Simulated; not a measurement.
# Ca8Ti6In2O24 at 2 levels of theory: results, times and hardware

The system is a supercell of composition Ca8Ti6In2O24. A run at the r²SCAN level (40 atoms, 1×1×1 shifted k mesh) finished in 5.0 s, on one NVIDIA GB200 GPU and 8 threads of an Arm Neoverse V2. Every run below took under a minute.

Cell: 40 atoms, edges of 7.683 Å, angles of 90°, 11.34 Å³ per atom. Single point with forces, populations and analysis of states, computed with an electronic-structure code. Settings: plane waves to 500 eV with PAW; a 1×1×1 shifted k mesh; spin-polarised; symmetry off. r²SCAN took 5.0 s on one NVIDIA GB200 GPU and 8 threads of an Arm Neoverse V2. Result: gap 0.11 eV, largest force 0.231 eV/Å, net moment 2.00 μB.

Starting cell: 40 atoms, edges of 7.683 Å, angles of 90°, 11.34 Å³ per atom. Its atoms' positions may differ from those above. Relaxation of the atoms, computed with an electronic-structure code. Further output: populations. Settings: plane waves to 420 eV with PAW; a 1×1×1 shifted k mesh; no spin polarisation; symmetry off. PBEsol took 24 s on 8 threads of an Intel Xeon 6975P-C (Granite Rapids). Result: gap 0.03 eV.

The r²SCAN run was launched with `dft run in.yaml --threads 8 --pin off --max-ram 118750MiB --runs-dir r --events-out ev --progress --plain --backend cuda --devices 0, --max-vram 170GiB`.

Each time is the wall time of a single run on a shared host, where other jobs can slow it. Other jobs may have used the GPU too. The program was a development build of December 2026, and later builds may differ in speed. With spin, its times can include a search for a lower state. Gaps lie between the cell's highest filled and lowest empty level on the k mesh. The 1×1×1 mesh is coarse, and a denser one would cost more. Results belong to these settings; their convergence is not shown here.
